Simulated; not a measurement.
# How long does r²SCAN take for ZnC2O4?

The system is a crystal of composition ZnC2O4. A run at the r²SCAN level (14 atoms, 7×6×6 k mesh) took 55 s, on 1 thread of an AMD EPYC 9R45 (Zen 5). Every run below took under a minute.

Cell: 14 atoms, space group P2_1/c, edges of 5.384, 5.312 and 6.324 Å, angles of 90°, 119.6° and 90°, 11.23 Å³ per atom. Single points with forces, stress, populations and field gradients, computed with an electronic-structure code. Settings: a 7×6×6 k mesh; no spin polarisation. Hardware for each run: 1 thread of an AMD EPYC 9R45 (Zen 5).
- PBE (plane waves to 420 eV with PAW): 27 s; gap 3.22 eV, pressure −1.0 GPa, largest force 0.280 eV/Å
- r²SCAN (plane waves to 500 eV with PAW; also fields on a grid): 55 s; gap 3.68 eV, pressure −6.3 GPa, largest force 0.759 eV/Å

No cost ratio is given, since the runs differ in settings.

The r²SCAN run was launched with `dft run input.yaml --threads 1 --pin off --max-ram 2560MiB --backend cpu --events-out ev --progress --plain --runs-dir out`.

Times are wall-clock times, each measured once on a shared host, where other jobs can slow it. The program was a development build of December 2026, and later builds may differ in speed. Gaps are read on the k mesh, which can miss the band edges. Results belong to these settings; their convergence is not shown here.
